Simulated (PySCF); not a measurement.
# The cost of calculations on C6H6Yb

C6H6Yb has 13 atoms, and is taken here with a charge of +3 and with spin multiplicity 1. A run at the CAM-B3LYP level (147 basis functions) finished in 19 s in PySCF, on 4 threads of an AMD EPYC 7571, building on an earlier run. Every run below took under a minute.

Neighbour distances: Yb–C 2.64 Å, C–C 1.42 Å, C–H 1.10 Å. Single points with forces, computed with PySCF 2.14.0. Settings: Yb lcecp-1-SVP with ECP59, C def2-SVP, H def2-SVP (147 functions); density fitting; 13 f electrons in the core, outside the multiplicity; started from an earlier run. Each one ran with 4 threads of an AMD EPYC 7571.

| Method | Energy (hartree) | HOMO–LUMO gap (eV) | Wall time |
| --- | --- | --- | --- |
| M06-L | −270.22781 | 3.92 | 26 s |
| HF | −268.36764 | 10.61 | 6.6 s |
| CAM-B3LYP | −270.06568 | 7.58 | 19 s |
| ωB97X | −270.18310 | 9.72 | 19 s |

No ratio to M06-L is drawn for CAM-B3LYP or ωB97X, because of a start from an earlier run.

The CAM-B3LYP run was launched with `OMP_NUM_THREADS=4 python run.py`.

Each time is the wall time of a single run on a host shared with other jobs, which makes it rough. Results belong to these settings; their convergence is not shown here.
